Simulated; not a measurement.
# Timings for CHB3: r²SCAN, CCSD(T) and more

CHB3 (SMILES B1B2[C+]=[B-]12) has 5 atoms, and is taken here as neutral and with spin multiplicity 1. A run at the CCSD(T)/def2-TZVPP level (138 basis functions) took 43 s, on 1 thread of an Intel Xeon at 2.5 GHz (Skylake/Cascade Lake).

Neighbour distances: B–C 1.41 Å, B–B 1.64 to 1.66 Å, B–H 1.18 Å. Single points, run with an electronic-structure code. Each one ran with 1 thread of an Intel Xeon at 2.5 GHz (Skylake/Cascade Lake).

| Method | Basis | Energy (hartree) | Correlation energy (hartree) | HOMO–LUMO gap (eV) | Dipole (D) | Wall time | Notes |
| --- | --- | --- | --- | --- | --- | --- | --- |
| PBE0 | def2-TZVPD (157 functions) | −112.93101 | – | 4.35 | 1.46 | 8.1 s | also forces |
| CCSD(T) | def2-TZVPP (138 functions) | −112.79574 | −0.47233 | – | – | 43 s | 4 frozen orbitals |

No cost ratio is given, since the runs differ in settings. A busy host probably lengthened the run of CCSD(T)/def2-TZVPP.

Another geometry was used too. Neighbour distances: B–C 1.45 Å, B–B 1.59 to 1.73 Å, B–H 1.17 Å. Single point, computed with an electronic-structure code. Settings: def2-SVP (61 functions); no search from other starts. r²SCAN-D4 took 2.5 s on 1 thread of an Intel Xeon at 2.5 GHz (Skylake/Cascade Lake). Result: energy −112.88599 hartree.

The CCSD(T)/def2-TZVPP run was launched with `dft run input.yaml --threads 1 --pin off --max-ram 2610MiB --events-out events.jsonl --progress --plain --runs-dir runs`.

Times are wall-clock times, each measured once on a shared host, where other jobs can slow it. The program was a development build of December 2026, and later builds may differ in speed. Unless noted, its times include a search for a lower state from other starts. Results belong to these settings; their convergence is not shown here.
